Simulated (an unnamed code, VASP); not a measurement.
# What r²SCAN cost for WTe4

The system is a crystal of composition WTe4. A run at the r²SCAN level (10 atoms, 6×6×6 k mesh) finished in 2.5 min in the unnamed code, on 1 thread of an Intel Xeon at 2.7 GHz.

Starting cell: 10 atoms, space group Ccce, edges of 7.903, 7.903 and 6.373 Å, angles of 90°, 90° and 132.3°, 29.43 Å³ per atom. Relaxation of cell and atoms, run with VASP 6.6.1. Settings: plane waves to 500 eV with PAW (Te, W_sv); a 6×6×6 k mesh; no spin polarisation; PBE. Result: relaxed volume 31.61 Å³/atom, no gap.

Another cell: 10 atoms, space group Ccce, edges of 8.483, 8.483 and 6.379 Å, angles of 90°, 90° and 135.8°, 31.99 Å³ per atom. Single point with forces and stress, computed with the unnamed code. Settings: plane waves to 500 eV with PAW; a 6×6×6 k mesh; no spin polarisation. r²SCAN took 2.5 min on 1 thread of an Intel Xeon at 2.7 GHz. Result: no gap, pressure −0.8 GPa, largest force 0.103 eV/Å.

The r²SCAN run was launched with `dft run input.yaml --threads 1 --pin off --max-ram 2560MiB --backend cpu --events-out ev --progress --plain --runs-dir out`.

Each time is the wall time of a single run on a host shared with other jobs, which makes it rough. The times of the unnamed code are those of a development build of December 2026. Results belong to these settings; their convergence is not shown here.
